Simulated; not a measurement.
# La2ScAs3: results and run times by method

The system is a crystal of composition La2ScAs3. A run at the r²SCAN level (6 atoms, 8×8×8 k mesh) took 44 s, on 2 threads of an Arm Neoverse V1.

Cell: 6 atoms, space group I4/mmm, edges of 9.409 Å, angles of 153.8°, 153.8° and 37.4°, 27.06 Å³ per atom. Single points with forces, stress and bands on a path, run with an electronic-structure code. Settings: an 8×8×8 k mesh; no spin polarisation. Each one ran with 2 threads of an Arm Neoverse V1.
- PBE (plane waves to 420 eV with PAW): 20 s; no gap, pressure −0.1 GPa, largest force 0.048 eV/Å
- r²SCAN (plane waves to 500 eV with PAW): 44 s; no gap, pressure 0.0 GPa, largest force 0.001 eV/Å

No ratio is drawn from the two times, since the runs differ in settings.

Starting cell: 6 atoms, space group I4/mmm, edges of 9.278 Å, angles of 153.8°, 37.4° and 153.8°, 25.92 Å³ per atom. Relaxation of cell and atoms, computed with an electronic-structure code. Settings: plane waves to 500 eV with PAW; an 8×8×8 k mesh; no spin polarisation. r²SCAN+rVV10 took 5.2 min on 2 threads of an Intel Xeon 6975P-C (Granite Rapids). Result: relaxed volume 26.75 Å³/atom, no gap.

The r²SCAN run was launched with `dft run input.yaml --threads 2 --pin off --max-ram 3686MiB --backend cpu --events-out ev --progress --plain --runs-dir out`.

Each time is the wall time of a single run on a host shared with other jobs, which makes it rough. The times of the program are those of a development build of December 2026. The results hold for the settings shown, and need not be converged.
